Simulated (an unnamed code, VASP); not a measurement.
Timings for NaB18N18: PBE, HSE06 and more

The system is a supercell of composition NaB18N18 with a charge of −1 per cell. A run at the HSE06 level (37 atoms, 1×1×1 shifted k mesh) needed 13 s in the unnamed code, on 8 threads of an Arm Neoverse V1, building on an earlier run.

Cell: 37 atoms, edges of 7.465, 7.465 and 6.495 Å, angles of 90°, 90° and 120°, 8.47 Å³ per atom. Single points with forces, run with the unnamed code. Settings: a 1×1×1 shifted k mesh; no spin polarisation.

Method  Basis                         Gap (eV)  Largest force (eV/Å)  Wall time  Hardware                                            Notes
PBE     PAW (an earlier set), 550 eV  2.29      0.020                 2.2 s      8 threads, Arm Neoverse V1
r²SCAN  PAW (an earlier set), 500 eV  2.67      0.174                 3.2 s      8 threads, Arm Neoverse V1
HSE06   PAW (an earlier set), 420 eV  3.43      0.173                 13 s       8 threads, Arm Neoverse V1                          started from an earlier run; also populations and analysis of states
HSE06   PAW (an earlier set), 420 eV  3.43      0.173                 16 s       1 × NVIDIA H100 + 2 threads, AMD EPYC 7R13 (Zen 3)  started from an earlier run; also populations and analysis of states

No ratio to PBE is drawn for r²SCAN, HSE06 (CPU) or HSE06 (GPU), since the runs differ in hardware or settings.

The cell is the same as above. Single points with forces and stress, computed with VASP 6.6.1. Settings: no spin polarisation. Each one ran with 1 MPI rank on an Intel Xeon.

Method  Basis                      k mesh         Largest force (eV/Å)  Notes
PBE     PAW (B, N, Na_pv), 520 eV  1×1×1          1.020                 also fields on a grid
r²SCAN  PAW (B, N, Na_pv), 580 eV  1×1×1 shifted  0.186                 symmetry off
HSE06   PAW (B, N, Na_pv), 520 eV  1×1×1 shifted  0.146                 PRECFOCK = Fast; symmetry off; also fields on a grid

The HSE06 (unnamed code, CPU) run was launched with:
    dft run input.yaml --threads 8 --pin off --max-ram 18841MiB --backend cpu --events-out ev --progress --plain --runs-dir out

Times are wall-clock times, each measured once on a host shared with other jobs, which makes it rough. Other jobs may have used the GPU too. The times of the unnamed code are those of a development build of December 2026. Gaps lie between the cell's highest filled and lowest empty level on the k mesh. The 1×1×1 mesh is coarse, and a denser one would cost more. Results belong to these settings; their convergence is not shown here.
